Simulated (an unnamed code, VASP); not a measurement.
# Timings for Hf16HO32: HSE06 and more

The system is a supercell of composition Hf16HO32. A run at the HSE06 level (49 atoms, 1×1×1 shifted k mesh) took 38 s in the unnamed code, on one NVIDIA H100 GPU and 4 threads of an AMD EPYC 7R13 (Zen 3).

Cell: 49 atoms, edges of 10.192, 10.353 and 5.271 Å, angles of 90°, 99.6° and 90°, 11.19 Å³ per atom. Single points with forces, populations and analysis of states, computed with the unnamed code. Settings: a 1×1×1 shifted k mesh; spin-polarised; symmetry off. Each one ran with one NVIDIA H100 GPU and 4 threads of an AMD EPYC 7R13 (Zen 3).

| Method | Basis | Gap (eV) | Largest force (eV/Å) | Net moment (μB) | Wall time |
| --- | --- | --- | --- | --- | --- |
| r²SCAN | PAW, 500 eV | 2.17 | 0.194 | 1.00 | 9.5 s |
| HSE06 | PAW, 420 eV | 3.00 | 0.223 | 1.00 | 38 s |

No cost ratio is given, since the runs differ in settings. At one k point in this cell, the results of HSE06 may be off.

Another structure of this composition: 49 atoms, edges of 8.926 Å, angles of 107.7°, 110.4° and 110.4°, 11.16 Å³ per atom. Single point with forces, stress and populations, computed with VASP 6.6.1. Settings: plane waves to 520 eV with PAW (H, Hf_pv, O); a 2×2×2 shifted k mesh; spin-polarised. PBE result: gap 1.55 eV, pressure −1.9 GPa, largest force 0.059 eV/Å, net moment 1.00 μB.

The HSE06 run was launched with `dft run in.yaml --threads 4 --pin off --max-ram 42750MiB --runs-dir r --events-out ev --progress --plain --backend cuda --devices 0, --max-vram 37GiB`.

Times are wall-clock times, each measured once on a host shared with other jobs, which makes it rough. Other jobs may have used the GPU too. The times of the unnamed code are those of a development build of December 2026. With spin, its times can include a search for a lower state. Gaps lie between the cell's highest filled and lowest empty level on the k mesh. The 1×1×1 mesh is coarse, and a denser one would cost more. The results hold for the settings shown, and need not be converged.
